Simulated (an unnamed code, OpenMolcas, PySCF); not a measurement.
The cost of calculations on AlH4

AlH4 has 5 atoms, and is taken here with a charge of −1 and with spin multiplicity 3, which need not be its ground state. A run at the CCSDT(Q)/aug-cc-pVTZ level (142 basis functions) finished in 4.2 min in the unnamed code, on one NVIDIA H100 GPU and 2 threads of an AMD EPYC 7R13 (Zen 3).

Neighbour distances: Al–H 1.65 Å. Single points, computed with the unnamed code. Settings: aug-cc-pVTZ (142 functions); unrestricted.

Method    Energy (hartree)  Correlation energy (hartree)  Wall time  Hardware                                            Notes
PBE       −244.53248        –                             2.0 min    1 × NVIDIA H100 + 2 threads, AMD EPYC 7R13 (Zen 3)
r²SCAN    −244.64464        –                             1.8 min    1 × NVIDIA H100 + 2 threads, AMD EPYC 7R13 (Zen 3)
HF        −244.07930        –                             15 s       1 thread, AMD EPYC 7R13 (Zen 3)
B3LYP     −244.70752        –                             2.0 min    1 × NVIDIA H100 + 2 threads, AMD EPYC 7R13 (Zen 3)
PBE0      −244.54895        –                             16 s       1 × NVIDIA H100 + 2 threads, AMD EPYC 7R13 (Zen 3)
ωB97M-V   −244.61294        –                             2.6 min    1 × NVIDIA H100 + 2 threads, AMD EPYC 7R13 (Zen 3)
B2PLYP    −244.53586        –                             76 s       1 × NVIDIA H100 + 2 threads, AMD EPYC 7R13 (Zen 3)  5 frozen orbitals
RPA@PBE   −244.35997        −0.32542                      63 s       1 × NVIDIA H100 + 2 threads, AMD EPYC 7R13 (Zen 3)  5 frozen orbitals
CCSD(T)   −244.21642        −0.13711                      79 s       1 × NVIDIA H100 + 2 threads, AMD EPYC 7R13 (Zen 3)  5 frozen orbitals
CCSDT(Q)  −244.21816        −0.13885                      4.2 min    1 × NVIDIA H100 + 2 threads, AMD EPYC 7R13 (Zen 3)  5 frozen orbitals

No ratio to PBE is drawn for the higher levels, because of searches for a lower state. The highest filled level lies above zero in at least one run, where the extra charge is then held only by the finite basis. CCSDT(Q) lies 1.74 millihartree below CCSD(T).

Another geometry was used too. Neighbour distances: Al–H 1.63 Å. Single points, run with PySCF 2.14.0. Settings: STO-3G (13 functions); unrestricted. Each run used 1 thread of an Arm Neoverse V1.

Method   Energy (hartree)  Correlation energy (hartree)  Notes
r²SCAN   −241.27766        –
PBE0     −241.17740        –
B2PLYP   −241.13428        –                             5 frozen orbitals
MP2      −240.71611        −0.03859                      5 frozen orbitals
CISD     −240.75657        −0.07905                      5 frozen orbitals
CCSD(T)  −240.76303        −0.08550                      5 frozen orbitals
CCSDT    −240.76388        −0.08635                      5 frozen orbitals

The highest filled level lies above zero in at least one run, where the extra charge is then held only by the finite basis. CCSDT lies 0.85 millihartree below CCSD(T).

Neighbour distances: Al–H 1.63 Å. Single points, run with the unnamed code. Settings: 3-21G (21 functions); unrestricted. Each one ran with 1 thread of an Arm Neoverse V1.

Method   Energy (hartree)  Wall time  Notes
PBE      −243.06156        16 s
full CI  −242.68688        48 s       5 frozen orbitals

No cost ratio is given, because of searches for a lower state.

The geometry is the same as just above. Single points, run with OpenMolcas 26.06. Settings: STO-3G (13 functions). Each run used 1 thread of an AMD EPYC 7R43 (Zen 3).

Method  Energy (hartree)  Notes
PBE     −241.15720        unrestricted
r²SCAN  −241.28051        unrestricted
HF      −240.71390        unrestricted
PBE0    −241.18641        unrestricted
CCSD    −240.76328        5 frozen orbitals; restricted open-shell

The highest filled level lies above zero in at least one run, where the extra charge is then held only by the finite basis.

The CCSDT(Q)/aug-cc-pVTZ run was launched with:
    dft run in.yaml --threads 2 --pin off --events-out ev --progress --plain --max-ram 24576MiB --backend cuda --devices 0, --max-vram 18GiB

Times are wall-clock times, each measured once on a shared host, where other jobs can slow it. Other jobs may have used the GPU too. The unnamed code was a development build of December 2026, and later builds may differ in speed. Unless noted, its times include a search for a lower state from other starts. Results belong to these settings; their convergence is not shown here.
